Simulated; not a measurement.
# What PBE and CCSDT(Q) cost for ZrNH3

ZrNH3 has 5 atoms, and is taken here with a charge of +1 and with spin multiplicity 4, which need not be its ground state. A run at the CCSDT(Q)/def2-SVP level (60 basis functions) needed 31 s, on one NVIDIA H100 GPU and 2 threads of an AMD EPYC 7R13 (Zen 3). Every run below took under five minutes.

Neighbour distances: Zr–N 2.45 Å, N–H 1.02 Å. Single points, run with an electronic-structure code. Settings: def2-SVP (60 functions); unrestricted; core potential.

| Method | Energy (hartree) | Correlation energy (hartree) | Wall time | Hardware | Notes |
| --- | --- | --- | --- | --- | --- |
| BLYP | −103.18228 | – | 27 s | 1 thread, AMD EPYC 7R13 (Zen 3) |  |
| PBE | −103.17396 | – | 19 s | 1 thread, AMD EPYC 7R13 (Zen 3) |  |
| r²SCAN | −103.23319 | – | 46 s | 1 thread, AMD EPYC 7R13 (Zen 3) |  |
| HF | −102.45648 | – | 6.0 s | 1 thread, AMD EPYC 7R13 (Zen 3) |  |
| B3LYP | −103.25758 | – | 7.5 s | 1 thread, AMD EPYC 7R13 (Zen 3) |  |
| PBE0 | −103.16675 | – | 8.5 s | 1 thread, AMD EPYC 7R13 (Zen 3) |  |
| ωB97M-V | −103.12477 | – | 32 s | 1 thread, AMD EPYC 7R13 (Zen 3) |  |
| B2PLYP | −103.02310 | – | 22 s | 1 thread, AMD EPYC 7R13 (Zen 3) | 5 frozen orbitals |
| RPA@PBE | −102.81350 | −0.37483 | 28 s | 1 thread, AMD EPYC 7R13 (Zen 3) | 5 frozen orbitals |
| CCSD(T) | −102.68379 | −0.22731 | 1.8 min | 1 thread, AMD EPYC 7R13 (Zen 3) | 5 frozen orbitals |
| CCSDT(Q) | −102.68459 | −0.22810 | 31 s | 1 × NVIDIA H100 + 2 threads, AMD EPYC 7R13 (Zen 3) | 5 frozen orbitals |

No ratio to PBE is drawn for the higher levels, because of different hardware or searches for a lower state. CCSDT(Q) lies 0.80 millihartree below CCSD(T). A busy host probably lengthened the run of CCSDT(Q).

The CCSDT(Q) run was launched with `dft run in.yaml --threads 2 --pin off --events-out ev --progress --plain --max-ram 24576MiB --backend cuda --devices 0, --max-vram 18GiB`.

Times are wall-clock times, each measured once on a shared host, where other jobs can slow it. Other jobs may have used the GPU too. The program was a development build of December 2026, and later builds may differ in speed. Unless noted, its times include a search for a lower state from other starts. The results hold for the settings shown, and need not be converged.
